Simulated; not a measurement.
# C3H9ClSi at 2 levels of theory: results, times and hardware

C3H9ClSi (SMILES CCC([SiH3])Cl) has 14 atoms, and is taken here as neutral and with spin multiplicity 3, which need not be its ground state. A run at the RPA@HF/6-31++G** level (152 basis functions) finished in 10 s, on 4 threads of an Arm Neoverse V2. Every run below took under a minute.

Neighbour distances include: C–Cl 1.80 Å, Si–C 1.89 Å, C–C 1.52 Å, Si–H 1.48 to 1.49 Å. Single point, computed with an electronic-structure code. Settings: 6-31++G** (152 functions); unrestricted. RPA@HF (13 frozen orbitals) took 10 s on 4 threads of an Arm Neoverse V2. Result: energy −867.83440 hartree, correlation energy −0.81767 hartree.

Another geometry was used too. Neighbour distances include: C–Cl 1.89 Å, Si–C 2.09 Å, C–C 1.43 to 1.82 Å, Si–H 1.33 to 1.48 Å. No bond of normal length joins C3H8ClSi and H, which come within 1.82 Å. The geometry need not be a minimum. Single point with forces, computed with an electronic-structure code. Settings: 6-31G (71 functions); unrestricted. r²SCAN0 took 8.0 s on 4 threads of an Arm Neoverse V2. Result: energy −868.62577 hartree, dipole 3.72 D.

The RPA@HF/6-31++G** run was launched with `dft run in.yaml --threads 4 --pin off --events-out ev --progress --plain --max-ram 10444MiB`.

Each time is the wall time of a single run on a shared host, where other jobs can slow it. The times of the program are those of a development build of December 2026. Unless noted, its times include a search for a lower state from other starts. The results hold for the settings shown, and need not be converged.
